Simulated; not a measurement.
# Timings for CH3ClF: PBE, CCSD(T) and more

CH3ClF has 6 atoms, and is taken here with a charge of −1 and with spin multiplicity 1. A run at the CCSD(T)/def2-TZVPPD level (179 basis functions) needed 40 s, on 2 threads of an Arm Neoverse V2. Every run below took under a minute.

Neighbour distances: C–F 1.41 Å, C–H 1.09 Å. No bond of normal length joins CH3F and Cl, which come within 3.03 Å. Single points, run with an electronic-structure code. Each one ran with 2 threads of an Arm Neoverse V2.

| Method | Basis | Energy (hartree) | Correlation energy (hartree) | HOMO–LUMO gap (eV) | Wall time | Notes |
| --- | --- | --- | --- | --- | --- | --- |
| BLYP-D4 | def2-TZVPPD (179 functions) | −600.07428 | – | – | 1.8 s |  |
| PBE-D4 | def2-TZVPPD (179 functions) | −599.75973 | – | – | 1.5 s |  |
| B97M-V | def2-TZVPPD (179 functions) | −599.94210 | – | – | 7.0 s |  |
| r²SCAN-D4 | def2-TZVPPD (179 functions) | −599.99937 | – | – | 3.3 s |  |
| HF | STO-3G (22 functions) | −591.65536 | – | – | 0.10 s |  |
| B3LYP-D4 | def2-TZVPPD (179 functions) | −600.12940 | – | – | 2.4 s |  |
| PBE0-D4 | def2-TZVPPD (179 functions) | −599.80137 | – | 5.17 | 2.0 s |  |
| ωB97M-V | def2-TZVPPD (179 functions) | −600.02417 | – | – | 6.5 s |  |
| PBE-QIDH | def2-TZVPPD (179 functions) | −599.70087 | – | – | 3.7 s | 7 frozen orbitals |
| MP2 | def2-QZVPPD (307 functions) | −599.39410 | −0.69744 | – | 9.5 s | 7 frozen orbitals |
| RPA@PBE | def2-TZVPPD (179 functions) | −599.67906 | −1.03539 | – | 3.7 s | 7 frozen orbitals |
| CCSD(T) | def2-TZVPPD (179 functions) | −599.37649 | −0.69758 | – | 40 s | 7 frozen orbitals |

On like hardware and at like settings, PBE-QIDH/def2-TZVPPD took about 2.5 times as long as PBE-D4/def2-TZVPPD, RPA@PBE/def2-TZVPPD about 2.4 times and CCSD(T)/def2-TZVPPD about 26 times. No ratio to PBE-D4/def2-TZVPPD is drawn for MP2/def2-QZVPPD, since the runs differ in settings.

Neighbour distances at the start: C–F 1.43 Å, C–H 1.10 Å. No bond of normal length joins Cl and CH3F, which come within 3.01 Å. Geometry optimisations, computed with an electronic-structure code. Settings: def2-TZVPD (150 functions).

| Method | Energy (hartree) | Correlation energy (hartree) | Wall time | Hardware |
| --- | --- | --- | --- | --- |
| PBE0-D4 | −599.80039 | – | 12 s | 2 threads, Intel Xeon Platinum 8488C (Sapphire Rapids) |
| MP2 | −599.30984 | −0.63207 | 56 s | 1 thread, Arm Neoverse V2 |

No ratio is drawn from the two times, since the runs differ in hardware and settings.

The CCSD(T)/def2-TZVPPD run was launched with `dft run in.yaml --threads 2 --pin off --events-out ev --progress --plain --max-ram 4352MiB`.

Each time is the wall time of a single run on a host shared with other jobs, which makes it rough. The times of the program are those of a development build of December 2026. Unless noted, its times include a search for a lower state from other starts. Results belong to these settings; their convergence is not shown here.
